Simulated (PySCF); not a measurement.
# How long does B3LYP take for HfF2?

HfF2 has 3 atoms, and is taken here with a charge of +2 and with spin multiplicity 1. A run at the B3LYP level (60 basis functions) needed 1.0 s in PySCF, on 2 threads of an Arm Neoverse V2, building on an earlier run. Every run below took under ten seconds.

Neighbour distances: Hf–F 1.80 Å. Single points with forces, computed with PySCF 2.14.0. Settings: Hf def2-SVP with ECP60, F def2-SVP (60 functions); density fitting; started from an earlier run. Each run used 2 threads of an Arm Neoverse V2.
- PBE: 1.2 s; energy −246.65793 hartree, HOMO–LUMO gap 5.21 eV
- B3LYP: 1.0 s; energy −246.82365 hartree, HOMO–LUMO gap 7.21 eV

No ratio is drawn from the two times, because of a start from an earlier run.

The B3LYP run was launched with `OMP_NUM_THREADS=2 python run.py`.

Times are wall-clock times, each measured once on a shared host, where other jobs can slow it. The results hold for the settings shown, and need not be converged.
